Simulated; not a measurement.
# Timings for C2H2F2O: PBE, CCSD(T) and more

C2H2F2O (SMILES FC1OC1F) has 7 atoms, and is taken here as neutral and with spin multiplicity 3, which need not be its ground state. A run at the CCSD(T)/def2-SVP level (80 basis functions) finished in 2.3 min, on 1 thread of an Arm Neoverse V2. Every run below took under five minutes.

Neighbour distances: C–F 1.34 Å, C–O 1.40 Å, C–C 1.45 Å, C–H 1.09 Å. Single points, computed with an electronic-structure code. Settings: def2-SVP (80 functions); unrestricted. Each one ran with 1 thread of an Arm Neoverse V2.

| Method | Energy (hartree) | Correlation energy (hartree) | Wall time | Notes |
| --- | --- | --- | --- | --- |
| PBE | −351.34213 | – | 25 s |  |
| revPBE | −351.58942 | – | 29 s |  |
| r²SCAN | −351.52254 | – | 96 s |  |
| HF | −349.95869 | – | 11 s |  |
| HSE06 | −351.30962 | – | 29 s |  |
| PBE0 | −351.32425 | – | 24 s |  |
| ωB97M-V | −351.56625 | – | 3.3 min |  |
| PBE-QIDH | −351.16718 | – | 20 s | 5 frozen orbitals |
| MP2 | −350.76195 | −0.80326 | 19 s | 5 frozen orbitals |
| RPA@PBE0 | −351.04241 | −1.12230 | 35 s | 5 frozen orbitals |
| CCSD(T) | −350.81086 | −0.85218 | 2.3 min | 5 frozen orbitals |

No ratio to PBE is drawn for the higher levels, because of different settings or searches for a lower state. MP2 gives 94 % of the correlation energy of CCSD(T).

The CCSD(T) run was launched with `dft run molecule.yaml --threads 1 --pin off --max-ram 2610MiB --events-out events.jsonl --progress --plain --runs-dir runs`.

Times are wall-clock times, each measured once on a shared host, where other jobs can slow it. The program was a development build of December 2026, and later builds may differ in speed. Unless noted, its times include a search for a lower state from other starts. The results hold for the settings shown, and need not be converged.
